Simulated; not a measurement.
C2H6BiF: results and run times by method

C2H6BiF (SMILES [CH3][Bi]([CH3])[F]) has 10 atoms, and is taken here as neutral and with spin multiplicity 3, which need not be its ground state. A run at the CCSD(T)/def2-SVP level (98 basis functions) took 5.0 min, on 1 thread of an Arm Neoverse V1.

Neighbour distances: Bi–F 2.03 Å, C–Bi 2.24 Å, C–H 1.09 Å. Single points, run with an electronic-structure code. Settings: def2-SVP (98 functions); unrestricted; core potential. Each one ran with 1 thread of an Arm Neoverse V1.

Method   Energy (hartree)  Correlation energy (hartree)  Wall time  Notes
BLYP     −393.91203        –                             21 s
SVWN5    −392.33056        –                             11 s
r²SCAN   −394.01306        –                             50 s
HF       −391.91598        –                             16 s
B3LYP    −394.07964        –                             23 s
BHLYP    −393.78269        –                             32 s
PBE0     −393.80991        –                             29 s
MP2      −392.50821        −0.59223                      18 s       7 frozen orbitals
CCSD(T)  −392.56892        −0.65294                      5.0 min    7 frozen orbitals

No ratio to BLYP is drawn for the higher levels, because of different settings or searches for a lower state. MP2 gives 91 % of the correlation energy of CCSD(T).

The CCSD(T) run was launched with:
    dft run molecule.yaml --threads 1 --pin off --max-ram 2610MiB --events-out events.jsonl --progress --plain --runs-dir runs

Each time is the wall time of a single run on a host shared with other jobs, which makes it rough. The times of the program are those of a development build of December 2026. Unless noted, its times include a search for a lower state from other starts. The results hold for the settings shown, and need not be converged.
